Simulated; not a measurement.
# How long does CCSD(T) take for C2H9NSi?

C2H9NSi has 13 atoms, and is taken here as neutral and with spin multiplicity 1. A run at the CCSD(T)/def2-TZVPP level (261 basis functions) finished in 2.2 s, on one NVIDIA H100 GPU and 4 threads of an AMD EPYC 7R13 (Zen 3).

Neighbour distances include: Si–N 1.73 Å, Si–C 1.87 Å, Si–H 1.50 Å, N–H 1.01 Å. The geometry need not be a minimum. Single points, run with an electronic-structure code.

| Method | Basis | Energy (hartree) | Correlation energy (hartree) | HOMO–LUMO gap (eV) | Wall time | Hardware | Notes |
| --- | --- | --- | --- | --- | --- | --- | --- |
| LDA | def2-TZVPP (261 functions) | −423.58521 | – | – | 1.0 s | 4 threads, AMD EPYC 7R13 (Zen 3) |  |
| PBE-D4 | def2-TZVPP (261 functions) | −425.65748 | – | – | 1.4 s | 4 threads, AMD EPYC 7R13 (Zen 3) |  |
| B97M-V | def2-TZVPP (261 functions) | −425.91291 | – | – | 4.5 s | 4 threads, AMD EPYC 7R13 (Zen 3) |  |
| r²SCAN-D4 | def2-TZVPP (261 functions) | −425.88482 | – | – | 2.4 s | 4 threads, AMD EPYC 7R13 (Zen 3) |  |
| B3LYP-D4 | def2-TZVPP (261 functions) | −426.03823 | – | – | 1.7 s | 4 threads, AMD EPYC 7R13 (Zen 3) |  |
| PBE0-D4 | def2-TZVPP (261 functions) | −425.70999 | – | 8.07 | 2.0 s | 4 threads, AMD EPYC 7R13 (Zen 3) |  |
| ωB97M-V | def2-TZVPP (261 functions) | −425.89107 | – | – | 4.8 s | 4 threads, AMD EPYC 7R13 (Zen 3) |  |
| PBE-QIDH | def2-TZVPP (261 functions) | −425.60337 | – | – | 3.7 s | 4 threads, AMD EPYC 7R13 (Zen 3) | 8 frozen orbitals |
| MP2 | def2-QZVPP (511 functions) | −425.24672 | −0.75154 | – | 2.5 s | 1 × NVIDIA H100 + 4 threads, AMD EPYC 7R13 (Zen 3) | 8 frozen orbitals |
| RPA@PBE | def2-TZVPP (261 functions) | −425.64194 | −1.20566 | – | 3.4 s | 4 threads, AMD EPYC 7R13 (Zen 3) | 8 frozen orbitals |
| CCSD(T) | def2-TZVPP (261 functions) | −425.26033 | −0.78127 | – | 2.2 s | 1 × NVIDIA H100 + 4 threads, AMD EPYC 7R13 (Zen 3) | 8 frozen orbitals |

At the same numerical settings on the same kind of machine, ωB97M-V/def2-TZVPP took about 3.4 times as long as PBE-D4/def2-TZVPP, PBE-QIDH/def2-TZVPP about 2.6 times and RPA@PBE/def2-TZVPP about 2.4 times. No ratio to PBE-D4/def2-TZVPP is drawn for MP2/def2-QZVPP or CCSD(T)/def2-TZVPP, since the runs differ in hardware or settings.

Neighbour distances at the start include: Si–N 1.73 Å, Si–C 1.87 Å, Si–H 1.50 Å, N–H 1.01 Å. Geometry optimisation, computed with an electronic-structure code. Settings: def2-TZVP (184 functions). PBE0-D4 took 4.0 s on one NVIDIA H100 GPU and 4 threads of an AMD EPYC 7R13 (Zen 3). Result: energy −425.70590 hartree, dipole 0.64 D.

The CCSD(T)/def2-TZVPP run was launched with `dft run in.yaml --threads 4 --pin off --events-out ev --progress --plain --max-ram 46080MiB --backend cuda --devices 0, --max-vram 37GiB`.

Times are wall-clock times, each measured once on a host shared with other jobs, which makes it rough. Other jobs may have used the GPU too. The program was a development build of December 2026, and later builds may differ in speed. Unless noted, its times include a search for a lower state from other starts. The results hold for the settings shown, and need not be converged.
